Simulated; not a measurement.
# Timings for CuIn: PBE and r²SCAN

The system is a crystal of composition CuIn. A relaxation of cell and atoms at the r²SCAN level (4 atoms, 6×6×6 k mesh) took 96 s, on 1 thread of an Arm Neoverse V2.

Starting cell: 4 atoms, space group R-3m, edges of 9.287 Å, angles of 18.5°, 17.56 Å³ per atom. Relaxation of cell and atoms, run with an electronic-structure code. Settings: plane waves to 500 eV with PAW; a 6×6×6 k mesh; no spin polarisation. r²SCAN took 96 s on 1 thread of an Arm Neoverse V2. Result: relaxed volume 18.00 Å³/atom, no gap.

Starting cell: 2 atoms, space group R-3m, edges of 5.060 Å, angles of 34.3°, 18.38 Å³ per atom. Relaxation of cell and atoms, run with an electronic-structure code. Further output: fields on a grid. Settings: plane waves to 420 eV with PAW; a 24×24×24 k mesh; no spin polarisation. PBE took 12 min on 1 thread of an Intel Xeon Platinum 8259CL (Cascade Lake). Result: relaxed volume 18.57 Å³/atom, no gap.

The r²SCAN run was launched with `dft run input.yaml --threads 1 --pin off --max-ram 2560MiB --backend cpu --events-out ev --progress --plain --runs-dir out`.

Each time is the wall time of a single run on a shared host, where other jobs can slow it. The program was a development build of December 2026, and later builds may differ in speed. Results belong to these settings; their convergence is not shown here.
